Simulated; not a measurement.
# LuScHg2 at 2 levels of theory: results, times and hardware

The system is a crystal of composition LuScHg2. A relaxation of cell and atoms at the r²SCAN level (4 atoms, 12×12×12 k mesh) needed 4.8 min, on 1 thread of an Arm Neoverse N1. Every run below took under five minutes.

Starting cell: 4 atoms, space group Fm-3m, edges of 5.037 Å, angles of 60°, 22.59 Å³ per atom. Relaxations of cell and atoms, computed with an electronic-structure code. Settings: a 12×12×12 k mesh; no spin polarisation.

| Method | Basis | Relaxed volume (Å³/atom) | Gap (eV) | Wall time | Hardware |
| --- | --- | --- | --- | --- | --- |
| PBE | PAW, 420 eV | 23.19 | none | 1.7 min | 1 thread, Arm Neoverse V1 |
| r²SCAN | PAW, 500 eV | 22.56 | none | 4.8 min | 1 thread, Arm Neoverse N1 |

No cost ratio is given, since the runs differ in hardware and settings.

The r²SCAN run was launched with `dft run input.yaml --threads 1 --pin off --max-ram 2560MiB --backend cpu --events-out ev --progress --plain --runs-dir out`.

Each time is the wall time of a single run on a shared host, where other jobs can slow it. The times of the program are those of a development build of December 2026. The results hold for the settings shown, and need not be converged.
